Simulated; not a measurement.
The cost of calculations on C5H5NO2

C5H5NO2 (SMILES N#CC1COC1C=O) has 13 atoms, and is taken here as neutral and with spin multiplicity 1. A run at the CCSD(T)/def2-SVP level (137 basis functions) needed 19 s, on 2 threads of an Intel Xeon 6975P-C (Granite Rapids).

Neighbour distances: C–O 1.20 to 1.44 Å, C–N 1.16 Å, C–C 1.46 to 1.55 Å, C–H 1.10 to 1.12 Å. Single points, computed with an electronic-structure code. Each one ran with 2 threads of an Intel Xeon 6975P-C (Granite Rapids).

Method   Basis                       Energy (hartree)  Correlation energy (hartree)  Wall time  Notes
MP2      def2-TZVPP (318 functions)  −397.95017        −1.43586                      11 s       8 frozen orbitals
CCSD(T)  def2-SVP (137 functions)    −397.30313        −1.25149                      19 s       8 frozen orbitals

No cost ratio is given, since the runs differ in settings.

Another geometry was used too. Neighbour distances: C–O 1.20 to 1.43 Å, C–N 1.14 Å, C–C 1.44 to 1.55 Å, C–H 1.09 to 1.10 Å. Single point, computed with an electronic-structure code. Settings: def2-SVP (137 functions); no search from other starts. r²SCAN-D4 took 2.3 s on 2 threads of an Intel Xeon 6975P-C (Granite Rapids). Result: energy −398.13828 hartree, HOMO–LUMO gap 4.02 eV.

The CCSD(T)/def2-SVP run was launched with:
    dft run input.yaml --threads 2 --pin off --max-ram 5220MiB --events-out events.jsonl --progress --plain --runs-dir runs

Times are wall-clock times, each measured once on a shared host, where other jobs can slow it. The times of the program are those of a development build of December 2026. Unless noted, its times include a search for a lower state from other starts. The results hold for the settings shown, and need not be converged.
